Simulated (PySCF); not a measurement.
# Timings for C5H16BN: B3LYP and PBE0

C5H16BN (SMILES [BH3-][NH+](C)C(C)(C)C) has 23 atoms, and is taken here as neutral and with spin multiplicity 1. An NMR calculation at the PBE0/pcSseg-1 level (199 basis functions) took 65 s in PySCF, on 1 thread of an Arm Neoverse N1. Every run below took under five minutes.

Neighbour distances include: C–N 1.46 to 1.49 Å, B–N 1.67 Å, C–C 1.53 to 1.54 Å, N–H 1.02 Å. NMR calculations, computed with PySCF 2.14.0 (with in-house routines). Settings: density fitting. Hardware for each run: 1 thread of an Arm Neoverse N1.

| Method | Basis | Mean C shielding (ppm) | Mean H shielding (ppm) | HOMO–LUMO gap (eV) | Wall time | Notes |
| --- | --- | --- | --- | --- | --- | --- |
| B3LYP | MINI (51 functions) | 184.3 | 29.38 | 11.24 | 8.8 s |  |
| PBE0 | pcSseg-1 (199 functions) | 151.2 | 29.97 | 8.27 | 65 s | also field gradients and fields on a grid |

No ratio is drawn from the two times, since the runs differ in settings.

Each time is the wall time of a single run on a host shared with other jobs, which makes it rough. Results belong to these settings; their convergence is not shown here.
